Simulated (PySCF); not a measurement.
# Timings for C4H7O2: M06 and PBE0

C4H7O2 (SMILES C[O+](C)C=C=O) has 13 atoms, and is taken here with a charge of +1 and with spin multiplicity 1. A run at the PBE0-D3(BJ)/ma-def2-TZVP level (252 basis functions) needed 15 s in PySCF, on 1 thread of an Arm Neoverse V1. Every run below took under a minute.

Neighbour distances: C–O 1.15 to 1.47 Å, C–C 1.33 Å, C–H 1.09 to 1.10 Å. Single points, run with PySCF 2.14.0 (with in-house routines). Settings: ma-def2-TZVP (252 functions); density fitting. Each run used 1 thread of an Arm Neoverse V1.
- M06: 32 s; energy −306.64191 hartree, HOMO–LUMO gap 5.60 eV
- PBE0-D3(BJ) (continuum solvent, dichloromethane): 15 s; energy −306.56994 hartree, HOMO–LUMO gap 5.46 eV

No ratio is drawn from the two times, since the runs differ in settings.

Times are wall-clock times, each measured once on a host shared with other jobs, which makes it rough. Results belong to these settings; their convergence is not shown here.
